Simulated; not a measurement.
# Si2H8O2 at 12 levels of theory: results, times and hardware

Si2H8O2 has 12 atoms, and is taken here as neutral and with spin multiplicity 1. A run at the CCSD(T)/def2-TZVPP level (258 basis functions) needed 2.3 min, on 4 threads of an Arm Neoverse V2.

Neighbour distances: Si–O 1.65 to 1.87 Å, Si–H 1.48 to 1.77 Å, O–H 0.97 to 1.10 Å. The geometry comes from a search for a transition state. Single points, run with an electronic-structure code. Each one ran with 4 threads of an Arm Neoverse V2.

| Method | Basis | Energy (hartree) | Correlation energy (hartree) | HOMO–LUMO gap (eV) | Wall time | Notes |
| --- | --- | --- | --- | --- | --- | --- |
| BLYP-D4 | def2-TZVPP (258 functions) | −734.32059 | – | – | 2.1 s |  |
| PBE-D4 | def2-TZVPP (258 functions) | −733.88013 | – | – | 2.0 s |  |
| B97M-V | def2-TZVPP (258 functions) | −734.15397 | – | – | 7.5 s |  |
| r²SCAN-D4 | def2-TZVPP (258 functions) | −734.22249 | – | – | 4.0 s |  |
| HF | STO-3G (36 functions) | −723.41971 | – | – | 0.10 s |  |
| B3LYP-D4 | def2-TZVPP (258 functions) | −734.41374 | – | – | 2.7 s |  |
| PBE0-D4 | def2-TZVPP (258 functions) | −733.94056 | – | 7.66 | 3.1 s |  |
| ωB97M-V | def2-TZVPP (258 functions) | −734.23952 | – | – | 8.0 s |  |
| PBE-QIDH | def2-TZVPP (258 functions) | −733.74888 | – | – | 5.5 s | 12 frozen orbitals |
| MP2 | def2-QZVPP (494 functions) | −733.21226 | −0.84104 | – | 22 s | 12 frozen orbitals |
| RPA@PBE | def2-TZVPP (258 functions) | −733.59752 | −1.31873 | – | 5.5 s | 12 frozen orbitals |
| CCSD(T) | def2-TZVPP (258 functions) | −733.19651 | −0.85221 | – | 2.3 min | 12 frozen orbitals |

On like hardware and at like settings, PBE-QIDH/def2-TZVPP took about 2.8 times as long as PBE-D4/def2-TZVPP, RPA@PBE/def2-TZVPP about 2.8 times and CCSD(T)/def2-TZVPP about 68 times. No ratio to PBE-D4/def2-TZVPP is drawn for MP2/def2-QZVPP, since the runs differ in settings.

The CCSD(T)/def2-TZVPP run was launched with `dft run in.yaml --threads 4 --pin off --events-out ev --progress --plain --max-ram 9574MiB`.

Times are wall-clock times, each measured once on a shared host, where other jobs can slow it. The times of the program are those of a development build of December 2026. Unless noted, its times include a search for a lower state from other starts. The results hold for the settings shown, and need not be converged.
